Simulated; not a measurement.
Timings for C2H7BeSi: HF and r²SCAN

C2H7BeSi has 11 atoms, and is taken here with a charge of +1 and with spin multiplicity 1. A run at the r²SCAN-D4/def2-SVP level (90 basis functions) took 1.7 s, on 2 threads of an Arm Neoverse V1.

Neighbour distances include: Be–Si 2.21 Å, C–C 1.34 Å, Si–H 1.47 Å, C–H 1.08 Å. No bond of normal length joins C2H4 and BeSiH3, which come within 2.48 Å. Single points, run with an electronic-structure code. Each run used 2 threads of an Arm Neoverse V1.

Method     Basis                    Energy (hartree)  Wall time  Notes
r²SCAN-D4  def2-SVP (90 functions)  −384.05462        1.7 s      no search from other starts
HF         STO-3G (31 functions)    −378.66935        0.12 s

No cost ratio is given, since the runs differ in settings.

The r²SCAN-D4/def2-SVP run was launched with:
    dft run input.yaml --threads 2 --pin off --max-ram 4350MiB --events-out events.jsonl --progress --plain --runs-dir runs

Times are wall-clock times, each measured once on a host shared with other jobs, which makes it rough. The program was a development build of December 2026, and later builds may differ in speed. Unless noted, its times include a search for a lower state from other starts. Results belong to these settings; their convergence is not shown here.
